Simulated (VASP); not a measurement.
# Timings for Rh5: PBEsol and r²SCAN

The system is a slab of composition Rh5. A run at the r²SCAN level (5 atoms, 15×15×1 k mesh) finished in 19 min in VASP, with 1 MPI rank on an Intel Xeon Platinum 8488C (Sapphire Rapids).

Cell: 5 atoms, edges of 2.687, 2.687 and 23.600 Å, angles of 90°. Single points with forces and stress, run with VASP 6.6.1. Settings: a 15×15×1 k mesh; no spin polarisation.

| Method | Basis | Gap (eV) | Largest force (eV/Å) | Wall time | Hardware |
| --- | --- | --- | --- | --- | --- |
| PBEsol-D4 | PAW (Rh_pv), 400 eV | none | 0.967 | 3.4 min | 1 MPI rank, AMD EPYC (Zen 5) |
| r²SCAN | PAW (Rh_pv), 520 eV | none | 0.679 | 19 min | 1 MPI rank, Intel Xeon Platinum 8488C (Sapphire Rapids) |

No ratio is drawn from the two times, since the runs differ in hardware and settings. The forces show that the atoms are well away from equilibrium. The time of r²SCAN includes a first step with PBE, which took 3.5 min.

The starting cell is the same as above. Relaxation of the atoms, run with VASP 6.6.1. Settings: plane waves to 520 eV with PAW (Rh_pv); a 15×15×1 k mesh; no spin polarisation. r²SCAN took 93 min with 1 MPI rank on an Intel Xeon. Result: no gap.

The time of r²SCAN includes a first step with PBE, which took 2.8 min.

Each step of the r²SCAN (single point) run was launched with `mpirun -np 1 vasp_std > vasp.out`.

Each time is the wall time of a single run on a host shared with other jobs, which makes it rough. Results belong to these settings; their convergence is not shown here.
